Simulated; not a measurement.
# C5H9FS: results and run times by method

C5H9FS (SMILES CSC(F)=C(C)C) has 16 atoms, and is taken here as neutral and with spin multiplicity 1. A run at the r²SCAN-D4/def2-SVP level (147 basis functions) needed 1.9 s, on 4 threads of an Arm Neoverse V1. Every run below took under ten seconds.

Neighbour distances: C–S 1.78 to 1.82 Å, C–F 1.35 Å, C–C 1.33 to 1.50 Å, C–H 1.08 to 1.09 Å. Single points, run with an electronic-structure code. Each one ran with 4 threads of an Arm Neoverse V1.
- r²SCAN-D4 (def2-SVP, 147 functions; no search from other starts): 1.9 s; energy −693.42571 hartree
- HF (STO-3G, 48 functions): 0.20 s; energy −683.46812 hartree

No cost ratio is given, since the runs differ in settings.

The r²SCAN-D4/def2-SVP run was launched with `dft run input.yaml --threads 4 --pin off --max-ram 7830MiB --events-out events.jsonl --progress --plain --runs-dir runs`.

Each time is the wall time of a single run on a host shared with other jobs, which makes it rough. The program was a development build of December 2026, and later builds may differ in speed. Unless noted, its times include a search for a lower state from other starts. Results belong to these settings; their convergence is not shown here.
